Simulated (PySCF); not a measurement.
# The cost of calculations on C7H12O

C7H12O (SMILES CC(C)C1=CCOC1) has 20 atoms, and is taken here as neutral and with spin multiplicity 1. An NMR calculation at the PBE0/pcSseg-1 level (196 basis functions) took 41 s in PySCF, on 1 thread of an Arm Neoverse V1. Every run below took under a minute.

Neighbour distances: C–O 1.42 Å, C–C 1.33 to 1.53 Å, C–H 1.07 to 1.10 Å. NMR calculations, run with PySCF 2.14.0 (with in-house routines). Settings: density fitting. Hardware for each run: 1 thread of an Arm Neoverse V1.

| Method | Basis | Mean C shielding (ppm) | Mean H shielding (ppm) | HOMO–LUMO gap (eV) | Wall time | Notes |
| --- | --- | --- | --- | --- | --- | --- |
| B97-2 | 3-21G (96 functions) | 144.2 | 30.34 | 6.79 | 9.8 s |  |
| PBE0 | pcSseg-1 (196 functions) | 112.2 | 28.81 | 7.11 | 41 s | also field gradients and fields on a grid |

No cost ratio is given, since the runs differ in settings.

Times are wall-clock times, each measured once on a shared host, where other jobs can slow it. The results hold for the settings shown, and need not be converged.
